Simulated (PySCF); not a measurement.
# The cost of calculations on C8H16GaN

C8H16GaN (SMILES C1CC[N]([Ga]2[CH2]CC[CH2]2)C1) has 26 atoms, and is taken here as neutral and with spin multiplicity 1. An NMR calculation at the PBE0/pcSseg-1 level (274 basis functions) took 99 s in PySCF, on 1 thread of an Arm Neoverse V1. Every run below took under five minutes.

Neighbour distances include: Ga–N 1.82 Å, Ga–C 1.98 Å, C–N 1.45 Å, C–C 1.54 Å. NMR calculations, run with PySCF 2.14.0 (with in-house routines). Settings: pcSseg-1 (274 functions); density fitting. Each one ran with 1 thread of an Arm Neoverse V1.
- PBE: 1.8 min; mean C shielding 148.5 ppm, mean H shielding 29.43 ppm, HOMO–LUMO gap 4.18 eV
- PBE0 (also field gradients and fields on a grid): 99 s; mean C shielding 154.9 ppm, mean H shielding 29.61 ppm, HOMO–LUMO gap 6.18 eV

No ratio is drawn from the two times, since the runs differ in settings.

Times are wall-clock times, each measured once on a host shared with other jobs, which makes it rough. Results belong to these settings; their convergence is not shown here.
